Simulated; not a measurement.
# What HF and r²SCAN cost for C2H6AlO

C2H6AlO (SMILES C[CH][AlH][OH]) has 10 atoms, and is taken here as neutral and with spin multiplicity 2. A run at the r²SCAN-D4/def2-SVP level (90 basis functions) finished in 5.1 s, on 1 thread of an Arm Neoverse V1. Every run below took under ten seconds.

Neighbour distances include: Al–O 1.64 Å, Al–C 1.95 Å, C–C 1.49 Å, Al–H 1.53 Å. Single points, run with an electronic-structure code. Settings: unrestricted. Each run used 1 thread of an Arm Neoverse V1.

| Method | Basis | Energy (hartree) | Wall time | Notes |
| --- | --- | --- | --- | --- |
| r²SCAN-D4 | def2-SVP (90 functions) | −397.15809 | 5.1 s | no search from other starts |
| HF | STO-3G (30 functions) | −391.12590 | 0.22 s |  |

No cost ratio is given, since the runs differ in settings.

The r²SCAN-D4/def2-SVP run was launched with `dft run input.yaml --threads 1 --pin off --max-ram 2610MiB --events-out events.jsonl --progress --plain --runs-dir runs`.

Each time is the wall time of a single run on a host shared with other jobs, which makes it rough. The times of the program are those of a development build of December 2026. Unless noted, its times include a search for a lower state from other starts. Results belong to these settings; their convergence is not shown here.
